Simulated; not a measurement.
# The cost of calculations on BSiNH8

BSiNH8 has 11 atoms, and is taken here as neutral and with spin multiplicity 1. A geometry optimisation at the B3LYP-D4/6-31G* level (65 basis functions) needed 56 s, on 1 thread of an Arm Neoverse N1. Every run below took under a minute.

Neighbour distances at the start: Si–N 1.74 Å, Si–H 1.49 Å, N–H 1.01 to 1.03 Å, B–H 1.19 Å. No bond of normal length joins BH3 and SiNH5, which come within 1.87 Å. Geometry optimisation, computed with an electronic-structure code. Settings: 6-31G* (65 functions). B3LYP-D4 took 56 s on 1 thread of an Arm Neoverse N1. Result: energy −373.92771 hartree, dipole 4.97 D.

Neighbour distances at the start: Si–N 1.74 Å, Si–H 1.49 Å, N–H 1.01 to 1.03 Å, B–H 1.20 Å. No bond of normal length joins BH3 and SiNH5, which come within 1.87 Å. Geometry optimisation, computed with an electronic-structure code. Settings: 6-31G* (65 functions). r²SCAN-D4 took 20 s on 1 thread of an Intel Xeon 6975P-C (Granite Rapids). Result: energy −373.79982 hartree, dipole 4.94 D.

The B3LYP-D4 run was launched with `dft run input.yaml --threads 1 --pin off --max-ram 2048MiB --backend cpu --events-out ev --progress --plain --runs-dir out`.

Times are wall-clock times, each measured once on a host shared with other jobs, which makes it rough. The program was a development build of December 2026, and later builds may differ in speed. Unless noted, its times include a search for a lower state from other starts. The results hold for the settings shown, and need not be converged.
